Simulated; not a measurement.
# C4H8MoO4S: results and run times by method

C4H8MoO4S has 18 atoms, and is taken here as neutral and with spin multiplicity 1. A run at the PBE0-D4/def2-TZVPD level (466 basis functions) finished in 27 s, on 4 threads of an Arm Neoverse V1.

Neighbour distances include: Mo–S 2.16 Å, Mo–O 1.96 to 1.97 Å, Mo–C 2.84 Å, C–O 1.40 Å. Single points, computed with an electronic-structure code. Settings: def2-TZVPD (466 functions); no search from other starts; core potential. Each one ran with 4 threads of an Arm Neoverse V1.
- PBE-D4 (started from an earlier run): 15 s; energy −924.25851 hartree, HOMO–LUMO gap 1.47 eV
- revPBE-D4 (started from an earlier run): 15 s; energy −924.79007 hartree, HOMO–LUMO gap 1.50 eV
- PBE0-D4: 27 s; energy −924.21150 hartree, HOMO–LUMO gap 3.40 eV

No ratio to PBE-D4 is drawn for PBE0-D4, since the runs differ in settings.

The PBE0-D4 run was launched with `dft run in.yaml --threads 4 --pin off --events-out ev --progress --plain --max-ram 6963MiB`.

Times are wall-clock times, each measured once on a host shared with other jobs, which makes it rough. The program was a development build of December 2026, and later builds may differ in speed. The results hold for the settings shown, and need not be converged.
